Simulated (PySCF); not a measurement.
# C6H4Cl2: results and run times by method

C6H4Cl2 (SMILES C#CC#CCC(Cl)Cl) has 12 atoms, and is taken here as neutral and with spin multiplicity 1. An NMR calculation at the PBE0/pcSseg-1 level (170 basis functions) finished in 21 s in PySCF, on 1 thread of an Arm Neoverse V1.

Neighbour distances: C–Cl 1.78 Å, C–C 1.20 to 1.52 Å, C–H 1.05 to 1.09 Å. NMR calculations, run with PySCF 2.14.0 (with in-house routines). Settings: density fitting. Each one ran with 1 thread of an Arm Neoverse V1.
- BP86 (6-31++G**, 176 functions): 34 s; mean C shielding 130.2 ppm, mean H shielding 28.39 ppm, HOMO–LUMO gap 4.38 eV
- B97-2 (pcSseg-1, 170 functions): 19 s; mean C shielding 117.3 ppm, mean H shielding 28.47 ppm, HOMO–LUMO gap 6.18 eV
- PBE0 (pcSseg-1, 170 functions; also field gradients): 21 s; mean C shielding 116.1 ppm, mean H shielding 28.37 ppm, HOMO–LUMO gap 6.48 eV

No ratio to BP86/6-31++G** is drawn for B97-2/pcSseg-1 or PBE0/pcSseg-1, since the runs differ in settings.

Times are wall-clock times, each measured once on a host shared with other jobs, which makes it rough. Results belong to these settings; their convergence is not shown here.
